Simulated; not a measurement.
# BSiHCl at 6 levels of theory: results, times and hardware

BSiHCl has 4 atoms, and is taken here as neutral and with spin multiplicity 2. A run at the CCSD(T)/def2-TZVPP level (129 basis functions) finished in 43 s, on 2 threads of an Arm Neoverse V1. Every run below took under a minute.

Neighbour distances: B–Cl 1.69 Å, B–Si 1.88 Å. No bond of normal length joins BSiCl and H, which come within 3.58 Å. Single points, run with an electronic-structure code. Settings: def2-TZVPP (129 functions); unrestricted. Hardware for each run: 2 threads of an Arm Neoverse V1.

| Method | Energy (hartree) | Correlation energy (hartree) | Wall time | Notes |
| --- | --- | --- | --- | --- |
| PBE-D4 | −774.62604 | – | 11 s |  |
| r²SCAN-D4 | −774.92239 | – | 25 s |  |
| B3LYP-D4 | −775.03703 | – | 14 s |  |
| PBE0-D4 | −774.69036 | – | 15 s |  |
| ωB97M-V | −774.93685 | – | 49 s |  |
| CCSD(T) | −773.98491 | −0.39875 | 43 s | 11 frozen orbitals |

No ratio to PBE-D4 is drawn for the higher levels, because of different settings or searches for a lower state. ⟨S²⟩ of the unrestricted determinant reaches 1.78, against 0.75 for a pure spin state.

The CCSD(T) run was launched with `dft run in.yaml --threads 2 --pin off --events-out ev --progress --plain --max-ram 4352MiB`.

Each time is the wall time of a single run on a host shared with other jobs, which makes it rough. The times of the program are those of a development build of December 2026. Unless noted, its times include a search for a lower state from other starts. Results belong to these settings; their convergence is not shown here.
